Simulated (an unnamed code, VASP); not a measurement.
# LuZn2: results and run times by method

The system is a crystal of composition LuZn2.

Starting cell: 6 atoms, space group Imma, edges of 5.505 Å, angles of 133.3°, 103.6° and 94.5°, 18.50 Å³ per atom. Relaxations of cell and atoms, computed with the unnamed code. Settings: a 10×10×10 k mesh; no spin polarisation.
- PBE (plane waves to 420 eV with PAW): 5.9 min on 1 thread of an Arm Neoverse V2; relaxed volume 19.08 Å³/atom, no gap
- r²SCAN (plane waves to 500 eV with PAW): 4.9 min on 4 threads of an Arm Neoverse N1; relaxed volume 18.50 Å³/atom, no gap

No cost ratio is given, since the runs differ in hardware and settings.

Another cell: 6 atoms, space group Imma, edges of 5.734, 4.555 and 5.734 Å, angles of 66.6°, 99.2° and 113.4°, 21.02 Å³ per atom. Single point with forces and stress, computed with VASP 6.6.1. Settings: plane waves to 520 eV with PAW (Lu, Zn); a 3×3×3 k mesh; no spin polarisation; PBE0 with 4 MPI ranks on an AMD EPYC 7R13 (Zen 3). Result: no gap, pressure −5.7 GPa, largest force 0.346 eV/Å.

Each step of the PBE0 run was launched with `mpirun -np 4 vasp_std > vasp.out`.

Each time is the wall time of a single run on a shared host, where other jobs can slow it. The times of the unnamed code are those of a development build of December 2026. The 3×3×3 mesh is coarse, and a denser one would cost more. Results belong to these settings; their convergence is not shown here.
